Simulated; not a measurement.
# C5H6O2SSi at 3 levels of theory: results, times and hardware

C5H6O2SSi (SMILES O=c1occcc1S[SiH3]) has 15 atoms, and is taken here as neutral and with spin multiplicity 1. A run at the CCSD(T)/def2-SVP level (164 basis functions) finished in 65 s, on 4 threads of an Arm Neoverse V2.

Neighbour distances include: Si–S 2.19 Å, C–S 1.76 Å, C–O 1.21 to 1.37 Å, C–C 1.35 to 1.46 Å. Single points, computed with an electronic-structure code. Each run used 4 threads of an Arm Neoverse V2.

| Method | Basis | Energy (hartree) | Correlation energy (hartree) | Wall time | Notes |
| --- | --- | --- | --- | --- | --- |
| MP2 | def2-TZVPP (385 functions) | −1030.71227 | −1.53583 | 17 s | 17 frozen orbitals |
| CCSD(T) | def2-SVP (164 functions) | −1029.88044 | −1.34022 | 65 s | 17 frozen orbitals |

No cost ratio is given, since the runs differ in settings.

Another geometry was used too. Neighbour distances include: Si–S 2.21 Å, C–S 1.72 Å, C–O 1.23 to 1.35 Å, C–C 1.35 to 1.44 Å. Single point, computed with an electronic-structure code. Settings: def2-SVP (164 functions); no search from other starts. r²SCAN-D4 took 2.8 s on 4 threads of an Arm Neoverse V2. Result: energy −1031.57198 hartree.

The CCSD(T)/def2-SVP run was launched with `dft run input.yaml --threads 4 --pin off --max-ram 7830MiB --events-out events.jsonl --progress --plain --runs-dir runs`.

Times are wall-clock times, each measured once on a shared host, where other jobs can slow it. The program was a development build of December 2026, and later builds may differ in speed. Unless noted, its times include a search for a lower state from other starts. The results hold for the settings shown, and need not be converged.
